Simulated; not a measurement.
What PBE and r²SCAN cost for Ti6Rh8O12

The system is an interface cell of composition Ti6Rh8O12. A relaxation of the atoms at the r²SCAN+rVV10 level (26 atoms, 10×10×1 k mesh) finished in 1.7 min, on one NVIDIA H100 GPU and 2 threads of an AMD EPYC 7R13 (Zen 3). Every run below took under ten minutes.

Starting cell: 26 atoms, edges of 3.774, 3.774 and 32.464 Å, angles of 90°. Relaxation of the atoms, computed with an electronic-structure code. Settings: plane waves to 500 eV with PAW (an earlier set); a 10×10×1 k mesh; no spin polarisation. r²SCAN+rVV10 took 1.7 min on one NVIDIA H100 GPU and 2 threads of an AMD EPYC 7R13 (Zen 3). Result: no gap.

Another structure of this composition, at the start: 26 atoms, edges of 3.811, 3.811 and 33.153 Å, angles of 90°. Relaxation of the atoms, run with an electronic-structure code. Settings: plane waves to 420 eV with PAW (an earlier set); a 7×7×1 k mesh; no spin polarisation. PBE took 5.8 min on 4 threads of an AMD EPYC 7R43 (Zen 3). Result: no gap.

Times are wall-clock times, each measured once on a host shared with other jobs, which makes it rough. Other jobs may have used the GPU too. The times of the program are those of a development build of December 2026. The results hold for the settings shown, and need not be converged.
